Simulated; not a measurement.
# The cost of calculations on C4H14InN

C4H14InN has 20 atoms, and is taken here with a charge of +1 and with spin multiplicity 2. A run at the PBE-QIDH/def2-TZVP level (289 basis functions) needed 11 s, on one NVIDIA H100 GPU and 2 threads of an AMD EPYC 7R13 (Zen 3), building on an earlier run. Every run below took under a minute.

Neighbour distances include: In–N 2.41 Å, C–N 1.47 to 1.48 Å, C–C 1.52 Å, In–H 1.74 Å. Single points, computed with an electronic-structure code. Settings: def2-TZVP (289 functions); unrestricted; no search from other starts; core potential. Each one ran with one NVIDIA H100 GPU and 2 threads of an AMD EPYC 7R13 (Zen 3).
- PBE-D4 (started from an earlier run): 9.5 s; energy −405.16572 hartree
- PBE0-D4: 14 s; energy −405.18922 hartree
- PBE-QIDH (9 frozen orbitals; started from an earlier run): 11 s; energy −404.92549 hartree

No ratio to PBE-D4 is drawn for PBE0-D4 or PBE-QIDH, because of different settings or a start from an earlier run.

The PBE-QIDH run was launched with `dft run in.yaml --threads 2 --pin off --events-out ev --progress --plain --max-ram 32768MiB --backend cuda --devices 0, --max-vram 18GiB`.

Times are wall-clock times, each measured once on a host shared with other jobs, which makes it rough. Other jobs may have used the GPU too. The times of the program are those of a development build of December 2026. The results hold for the settings shown, and need not be converged.
